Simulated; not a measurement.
# Timings for YF3: PBE, HSE06 and more

The system is a crystal of composition YF3. A run at the HSE06 level (4 atoms, 6×6×6 k mesh) took 15 s, on 2 threads of an Arm Neoverse V2. Every run below took under a minute.

Cell: 4 atoms, space group Fm-3m, edges of 3.950 Å, angles of 60°, 10.89 Å³ per atom. Single points with forces and stress, run with an electronic-structure code. Settings: no spin polarisation. Each run used 2 threads of an Arm Neoverse V2.

| Method | Basis | k mesh | Gap (eV) | Pressure (GPa) | Wall time | Notes |
| --- | --- | --- | --- | --- | --- | --- |
| PBE | PAW, 420 eV | 12×12×12 | 5.73 | 0.0 | 1.4 s |  |
| r²SCAN | PAW, 500 eV | 12×12×12 | 6.40 | −4.9 | 3.9 s | also populations and fields on a grid |
| HSE06 | PAW, 420 eV | 6×6×6 | 7.86 | −4.2 | 15 s | also populations and fields on a grid |

No ratio to PBE is drawn for r²SCAN or HSE06, since the runs differ in settings.

The HSE06 run was launched with `dft run input.yaml --threads 2 --pin off --max-ram 2662MiB --backend cpu --events-out ev --progress --plain --runs-dir out`.

Times are wall-clock times, each measured once on a host shared with other jobs, which makes it rough. The program was a development build of December 2026, and later builds may differ in speed. Gaps are read on the k mesh, which can miss the band edges. Results belong to these settings; their convergence is not shown here.
